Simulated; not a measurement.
# Timings for Hf27H2SO54: PBE, HSE06 and more

The system is a slab of composition Hf27H2SO54. A run at the HSE06-D3(BJ) level (84 atoms, 1×1×1 k mesh) took 9.0 min, on 8 threads of an AMD EPYC 7R43 (Zen 3). Every run below took under ten minutes.

Cell: 84 atoms, edges of 10.776, 10.776 and 22.832 Å, angles of 90°, 90° and 60°. Single points, run with an electronic-structure code. Settings: a 1×1×1 k mesh; no spin polarisation.

| Method | Basis | Gap (eV) | Largest force (eV/Å) | Wall time | Hardware | Notes |
| --- | --- | --- | --- | --- | --- | --- |
| PBE | PAW, 420 eV | 3.37 | 0.616 | 2.8 s | 1 × NVIDIA H100 + 4 threads, AMD EPYC 7R13 (Zen 3) | also forces |
| r²SCAN | PAW, 500 eV | 3.79 | 0.761 | 4.1 s | 1 × NVIDIA H100 + 4 threads, AMD EPYC 7R13 (Zen 3) | also forces |
| HSE06-D3(BJ) | PAW, 420 eV | 4.73 | – | 9.0 min | 8 threads, AMD EPYC 7R43 (Zen 3) |  |
| HSE06-D3(BJ) | PAW, 420 eV | 4.73 | – | 19 s | 1 × NVIDIA H100 + 4 threads, AMD EPYC 7R13 (Zen 3) |  |

No ratio to PBE is drawn for r²SCAN, HSE06-D3(BJ) (CPU) or HSE06-D3(BJ) (GPU), since the runs differ in hardware or settings. The gap is 1.36 eV wider with HSE06-D3(BJ) (CPU) than with PBE. The forces show that the atoms are well away from equilibrium.

The HSE06-D3(BJ) (CPU) run was launched with `dft run input.yaml --threads 8 --pin off --max-ram 15360MiB --backend cpu --events-out ev --progress --plain --runs-dir out`.

Times are wall-clock times, each measured once on a shared host, where other jobs can slow it. Other jobs may have used the GPU too. The program was a development build of December 2026, and later builds may differ in speed. Gaps lie between the cell's highest filled and lowest empty level on the k mesh. The results hold for the settings shown, and need not be converged.
